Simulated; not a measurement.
# What HF and r²SCAN cost for CH9AlGaNO

CH9AlGaNO has 14 atoms, and is taken here as neutral and with spin multiplicity 1. A run at the r²SCAN-D4/def2-SVP level (137 basis functions) took 4.5 s, on 2 threads of an Intel Xeon at 2.5 GHz (Skylake/Cascade Lake).

Neighbour distances include: Ga–Al 2.85 Å, Ga–O 1.99 Å, Ga–N 2.01 Å, Al–O 1.80 Å. Single points, run with an electronic-structure code. Hardware for each run: 2 threads of an Intel Xeon at 2.5 GHz (Skylake/Cascade Lake).

| Method | Basis | Energy (hartree) | Wall time | Notes |
| --- | --- | --- | --- | --- |
| r²SCAN-D4 | def2-SVP (137 functions) | −2340.30003 | 4.5 s | no search from other starts |
| HF | STO-3G (51 functions) | −2310.29317 | 0.91 s |  |

No ratio is drawn from the two times, since the runs differ in settings.

The r²SCAN-D4/def2-SVP run was launched with `dft run input.yaml --threads 2 --pin off --max-ram 4350MiB --events-out events.jsonl --progress --plain --runs-dir runs`.

Times are wall-clock times, each measured once on a host shared with other jobs, which makes it rough. The times of the program are those of a development build of December 2026. Unless noted, its times include a search for a lower state from other starts. Results belong to these settings; their convergence is not shown here.
